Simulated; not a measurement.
# Timings for C2H8SSi3: r²SCAN, CCSD(T) and more

C2H8SSi3 (SMILES C#C[SiH2][SiH]([SiH3])S) has 14 atoms, and is taken here as neutral and with spin multiplicity 1. A run at the CCSD(T)/def2-SVP level (140 basis functions) took 12 s, on 2 threads of an Intel Xeon 6975P-C (Granite Rapids). Every run below took under a minute.

Neighbour distances include: Si–S 2.18 Å, Si–Si 2.36 Å, Si–C 1.84 Å, C–C 1.22 Å. Single points, run with an electronic-structure code. Each run used 2 threads of an Intel Xeon 6975P-C (Granite Rapids).

| Method | Basis | Energy (hartree) | Correlation energy (hartree) | Wall time | Notes |
| --- | --- | --- | --- | --- | --- |
| MP2 | def2-TZVPP (342 functions) | −1345.61779 | −0.84849 | 14 s | 22 frozen orbitals |
| CCSD(T) | def2-SVP (140 functions) | −1345.02003 | −0.78625 | 12 s | 22 frozen orbitals |

No cost ratio is given, since the runs differ in settings.

Another geometry was used too. Neighbour distances include: Si–S 2.19 Å, Si–Si 2.32 to 2.34 Å, Si–C 1.85 Å, C–C 1.20 Å. Single point, run with an electronic-structure code. Settings: def2-SVP (140 functions); no search from other starts. r²SCAN-D4 took 2.1 s on 2 threads of an Intel Xeon 6975P-C (Granite Rapids). Result: energy −1347.03775 hartree, HOMO–LUMO gap 4.49 eV.

The CCSD(T)/def2-SVP run was launched with `dft run input.yaml --threads 2 --pin off --max-ram 5220MiB --events-out events.jsonl --progress --plain --runs-dir runs`.

Times are wall-clock times, each measured once on a host shared with other jobs, which makes it rough. The program was a development build of December 2026, and later builds may differ in speed. Unless noted, its times include a search for a lower state from other starts. The results hold for the settings shown, and need not be converged.
